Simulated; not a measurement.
# C2H14NO3Si3Ta at 6 levels of theory: results, times and hardware

C2H14NO3Si3Ta has 24 atoms, and is taken here as neutral and with spin multiplicity 1. A run at the CCSD(T)/def2-TZVP level (421 basis functions) needed 84 s, on one NVIDIA H100 GPU and 2 threads of an AMD EPYC 7R13 (Zen 3), building on an earlier run. Every run below took under five minutes.

Neighbour distances include: Ta–Si 3.49 to 3.50 Å, Ta–O 1.93 Å, Ta–N 1.78 Å, Si–O 1.67 Å. Single points, run with an electronic-structure code. Settings: def2-TZVP (421 functions); no search from other starts; core potential; started from an earlier run. Hardware for each run: one NVIDIA H100 GPU and 2 threads of an AMD EPYC 7R13 (Zen 3).

| Method | Energy (hartree) | Correlation energy (hartree) | HOMO–LUMO gap (eV) | Dipole (D) | Wall time | Notes |
| --- | --- | --- | --- | --- | --- | --- |
| PBE-D4 | −1290.24196 | – | 4.49 | 0.53 | 7.0 s | density fitting; also forces |
| r²SCAN-D4 | −1290.84212 | – | 5.03 | 0.49 | 8.5 s | density fitting; also forces |
| PBE0-D4 | −1290.29425 | – | 6.54 | – | 5.5 s | density fitting |
| ωB97M-V | −1290.77229 | – | 10.22 | – | 8.5 s | density fitting |
| RPA@PBE | −1289.63102 | −3.14468 | – | – | 7.0 s | 21 frozen orbitals |
| CCSD(T) | −1288.75325 | −2.10662 | – | – | 84 s | 21 frozen orbitals |

No ratio to PBE-D4 is drawn for the higher levels, because of different settings or a start from an earlier run.

The CCSD(T) run was launched with `dft run in.yaml --threads 2 --pin off --events-out ev --progress --plain --max-ram 22528MiB --backend cuda --devices 0, --max-vram 18GiB`.

Each time is the wall time of a single run on a host shared with other jobs, which makes it rough. Other jobs may have used the GPU too. The program was a development build of December 2026, and later builds may differ in speed. Results belong to these settings; their convergence is not shown here.
